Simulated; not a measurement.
# CH5BeSi at 3 levels of theory: results, times and hardware

CH5BeSi (SMILES [CH3][Be][SiH2+]) has 8 atoms, and is taken here with a charge of +1 and with spin multiplicity 1. A run at the CCSD(T)/def2-TZVPP level (162 basis functions) needed 37 s, on 2 threads of an AMD EPYC (Zen 3). Every run below took under a minute.

Neighbour distances: Be–Si 2.27 Å, Be–C 1.64 Å, Si–H 1.48 Å, C–H 1.10 Å. Single points, computed with an electronic-structure code. Hardware for each run: 2 threads of an AMD EPYC (Zen 3).

| Method | Basis | Energy (hartree) | Correlation energy (hartree) | HOMO–LUMO gap (eV) | Wall time | Notes |
| --- | --- | --- | --- | --- | --- | --- |
| PBE0 | def2-TZVPD (147 functions) | −344.83687 | – | 3.45 | 8.1 s | also forces |
| CCSD(T) | def2-TZVPP (162 functions) | −344.47415 | −0.39582 | – | 37 s | 6 frozen orbitals |

No cost ratio is given, since the runs differ in settings.

Another geometry was used too. Neighbour distances: Be–Si 2.23 Å, Be–C 1.70 Å, Si–H 1.47 Å, C–H 1.09 Å. Single point, computed with an electronic-structure code. Settings: def2-SVP (66 functions); no search from other starts. r²SCAN-D4 took 2.2 s on 2 threads of an AMD EPYC (Zen 3). Result: energy −344.80307 hartree.

The CCSD(T)/def2-TZVPP run was launched with `dft run input.yaml --threads 2 --pin off --max-ram 4350MiB --events-out events.jsonl --progress --plain --runs-dir runs`.

Times are wall-clock times, each measured once on a shared host, where other jobs can slow it. The times of the program are those of a development build of December 2026. Unless noted, its times include a search for a lower state from other starts. The results hold for the settings shown, and need not be converged.
